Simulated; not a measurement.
# What PBE and MP2 cost for Nb2S6

Nb2S6 has 8 atoms, and is taken here as neutral and with spin multiplicity 3, which need not be its ground state. A run at the MP2/def2-TZVP level (302 basis functions) finished in 61 s, on 4 threads of an Arm Neoverse V1, building on an earlier run. Every run below took under five minutes.

Neighbour distances: Nb–Nb 2.76 Å, Nb–S 2.30 to 2.53 Å, S–S 2.13 Å. Single points, run with an electronic-structure code. Settings: def2-TZVP (302 functions); unrestricted; no search from other starts; core potential; started from an earlier run. Each one ran with 4 threads of an Arm Neoverse V1.

| Method | Energy (hartree) | Correlation energy (hartree) | Wall time | Notes |
| --- | --- | --- | --- | --- |
| PBE-D4 | −2502.57005 | – | 39 s |  |
| r²SCAN-D4 | −2503.41260 | – | 1.7 min |  |
| PBE0-D4 | −2502.65133 | – | 2.6 min |  |
| r²SCAN0-D4 | −2503.26571 | – | 3.5 min |  |
| B2PLYP | −2502.52541 | – | 60 s | 30 frozen orbitals |
| MP2 | −2500.06260 | −1.84786 | 61 s | 30 frozen orbitals |

No ratio to PBE-D4 is drawn for the higher levels, because of a start from an earlier run.

The MP2 run was launched with `dft run in.yaml --threads 4 --pin off --events-out ev --progress --plain --max-ram 6963MiB`.

Each time is the wall time of a single run on a shared host, where other jobs can slow it. The times of the program are those of a development build of December 2026. Results belong to these settings; their convergence is not shown here.
